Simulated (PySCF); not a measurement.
# Timings for C7H4BrO: HCTH407 and PBE0

C7H4BrO (SMILES [O+]#Cc1ccc(Br)cc1) has 13 atoms, and is taken here with a charge of +1 and with spin multiplicity 1. A TDDFT calculation at the PBE0/def2-SVPD level (236 basis functions) took 45 s in PySCF, on 1 thread of an Arm Neoverse V2. Every run below took under five minutes.

Neighbour distances: C–Br 1.87 Å, C–O 1.13 Å, C–C 1.35 to 1.43 Å, C–H 1.08 Å. TDDFT calculations with polarisability, run with PySCF 2.14.0 (with in-house routines). Settings: density fitting. Each one ran with 1 thread of an Arm Neoverse V2.

| Method | Basis | Lowest singlet excitation (eV) | HOMO–LUMO gap (eV) | Wall time | Notes |
| --- | --- | --- | --- | --- | --- |
| HCTH407 | aug-cc-pVDZ (256 functions) | 2.92 | 2.67 | 62 s | 3 singlets |
| PBE0 | def2-SVPD (236 functions) | 3.69 | 4.30 | 45 s | 6 singlets and 2 triplets |

No ratio is drawn from the two times, since the runs differ in settings.

Each time is the wall time of a single run on a host shared with other jobs, which makes it rough. The results hold for the settings shown, and need not be converged.
